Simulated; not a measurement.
# Mg2Sn3O8 at 5 levels of theory: results, times and hardware

The system is a crystal of composition Mg2Sn3O8. A run at the HSE06 level (13 atoms, 4×4×4 k mesh) finished in 90 s, on one NVIDIA H100 GPU and 2 threads of an AMD EPYC 7R13 (Zen 3).

Cell: 13 atoms, space group C2/m, edges of 5.871, 5.871 and 5.353 Å, angles of 98.8°, 98.8° and 62.9°, 12.43 Å³ per atom. Single points with forces, stress and bands on a path, run with an electronic-structure code. Settings: no spin polarisation. Hardware for each run: one NVIDIA H100 GPU and 2 threads of an AMD EPYC 7R13 (Zen 3).

| Method | Basis | k mesh | Gap (eV) | Pressure (GPa) | Largest force (eV/Å) | Wall time | Notes |
| --- | --- | --- | --- | --- | --- | --- | --- |
| PBE | PAW, 420 eV | 6×6×6 | 2.54 | 6.3 | 0.515 | 17 s |  |
| r²SCAN | PAW, 500 eV | 6×6×6 | 3.14 | 0.0 | 0.002 | 10 s |  |
| HSE06 | PAW, 420 eV | 4×4×4 | 4.16 | −1.2 | 0.250 | 90 s | also fields on a grid |
| PBE0 | PAW, 420 eV | 4×4×4 | 4.89 | −1.2 | 0.252 | 1.7 min |  |

No ratio to PBE is drawn for r²SCAN, HSE06 or PBE0, since the runs differ in settings.

Starting cell: 13 atoms, space group C2/m, edges of 5.956, 5.956 and 5.418 Å, angles of 99°, 99° and 62.7°, 12.91 Å³ per atom. Relaxations of cell and atoms, computed with an electronic-structure code. Settings: a 4×4×4 k mesh; no spin polarisation. Each one ran with one NVIDIA H100 GPU and 2 threads of an AMD EPYC 7R13 (Zen 3).

| Method | Basis | Relaxed volume (Å³/atom) | Gap (eV) | Wall time |
| --- | --- | --- | --- | --- |
| PBEsol | PAW, 420 eV | 12.51 | 2.38 | 14 s |
| r²SCAN | PAW, 500 eV | 12.43 | 3.14 | 14 s |

No ratio is drawn from the two times, since the runs differ in settings.

Times are wall-clock times, each measured once on a shared host, where other jobs can slow it. Other jobs may have used the GPU too. The program was a development build of December 2026, and later builds may differ in speed. Gaps are read on the k mesh, which can miss the band edges. Results belong to these settings; their convergence is not shown here.
